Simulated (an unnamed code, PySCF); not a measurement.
# The cost of calculations on C4H8ClF

C4H8ClF (SMILES CC(C)(Cl)CF) has 14 atoms, and is taken here as neutral and with spin multiplicity 1. A run at the CCSD(T)/def2-SVP level (128 basis functions) finished in 24 s in the unnamed code, on 2 threads of an Intel Xeon at 2.7 GHz.

Neighbour distances: C–Cl 1.80 Å, C–F 1.37 Å, C–C 1.52 to 1.53 Å, C–H 1.09 Å. NMR calculations with field gradients, computed with PySCF 2.14.0 (with in-house routines). Settings: pcSseg-1 (149 functions); density fitting. Each run used 1 thread of an Arm Neoverse V1.
- KT3: mean C shielding 129.6 ppm, mean H shielding 29.40 ppm, HOMO–LUMO gap 6.73 eV
- PBE0 (also fields on a grid): mean C shielding 131.1 ppm, mean H shielding 29.35 ppm, HOMO–LUMO gap 9.17 eV

Another geometry was used too. Neighbour distances: C–Cl 1.84 Å, C–F 1.39 Å, C–C 1.53 Å, C–H 1.11 Å. Single points, computed with the unnamed code. Hardware for each run: 2 threads of an Intel Xeon at 2.7 GHz.
- MP2 (def2-TZVPP, 309 functions; 10 frozen orbitals): 12 s; energy −716.32395 hartree, correlation energy −1.13920 hartree
- CCSD(T) (def2-SVP, 128 functions; 10 frozen orbitals): 24 s; energy −715.71525 hartree, correlation energy −0.98333 hartree

No ratio is drawn from the two times, since the runs differ in settings.

Another geometry was used too. Neighbour distances: C–Cl 1.81 Å, C–F 1.37 Å, C–C 1.52 to 1.53 Å, C–H 1.09 Å. Single point, run with the unnamed code. Settings: def2-SVP (128 functions); no search from other starts. r²SCAN-D4 took 2.2 s on 2 threads of an Intel Xeon at 2.7 GHz. Result: energy −716.78443 hartree.

The CCSD(T)/def2-SVP run was launched with `dft run input.yaml --threads 2 --pin off --max-ram 4350MiB --events-out events.jsonl --progress --plain --runs-dir runs`.

Times are wall-clock times, each measured once on a host shared with other jobs, which makes it rough. The times of the unnamed code are those of a development build of December 2026. Unless noted, its times include a search for a lower state from other starts. Results belong to these settings; their convergence is not shown here.
